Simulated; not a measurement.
# What HF and r²SCAN cost for CH5InSi

CH5InSi has 8 atoms, and is taken here as neutral and with spin multiplicity 1. A run at the r²SCAN-D4/def2-SVP level (83 basis functions) finished in 1.1 s, on 2 threads of an Arm Neoverse V2. Every run below took under ten seconds.

Neighbour distances include: In–Si 2.81 Å, In–C 2.47 Å, Si–C 1.84 Å, Si–H 1.51 Å. No bond of normal length joins CH3InSi, H and H, which come within 0.81 Å. Single points, run with an electronic-structure code. Hardware for each run: 2 threads of an Arm Neoverse V2.

| Method | Basis | Energy (hartree) | Wall time | Notes |
| --- | --- | --- | --- | --- |
| r²SCAN-D4 | def2-SVP (83 functions) | −520.53302 | 1.1 s | no search from other starts; core potential |
| HF | STO-3G (46 functions) | −6008.59766 | 0.30 s |  |

No cost ratio is given, since the runs differ in settings.

The r²SCAN-D4/def2-SVP run was launched with `dft run input.yaml --threads 2 --pin off --max-ram 4350MiB --events-out events.jsonl --progress --plain --runs-dir runs`.

Times are wall-clock times, each measured once on a shared host, where other jobs can slow it. The times of the program are those of a development build of December 2026. Unless noted, its times include a search for a lower state from other starts. The results hold for the settings shown, and need not be converged.
